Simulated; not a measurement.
# Timings for CH2ClFTe: SVWN5 and B97M-V

CH2ClFTe has 6 atoms, and is taken here with a charge of +1 and with spin multiplicity 2. A run at the B97M-V/def2-TZVPP level (182 basis functions) took 57 s, on 2 threads of an Arm Neoverse V1. Every run below took under a minute.

Neighbour distances include: C–Te 2.17 Å, C–Cl 1.76 Å, C–F 1.36 Å, Te–H 1.66 Å. Single points with forces, run with an electronic-structure code. Settings: unrestricted; core potential. Each run used 2 threads of an Arm Neoverse V1.

| Method | Basis | Energy (hartree) | Wall time |
| --- | --- | --- | --- |
| SVWN5 | def2-SVP (82 functions) | −863.90064 | 1.9 s |
| B97M-V | def2-TZVPP (182 functions) | −866.93686 | 57 s |

No cost ratio is given, since the runs differ in settings.

The B97M-V/def2-TZVPP run was launched with `dft run in.yaml --threads 2 --pin off --events-out ev --progress --plain --max-ram 4352MiB`.

Each time is the wall time of a single run on a shared host, where other jobs can slow it. The program was a development build of December 2026, and later builds may differ in speed. Unless noted, its times include a search for a lower state from other starts. Results belong to these settings; their convergence is not shown here.
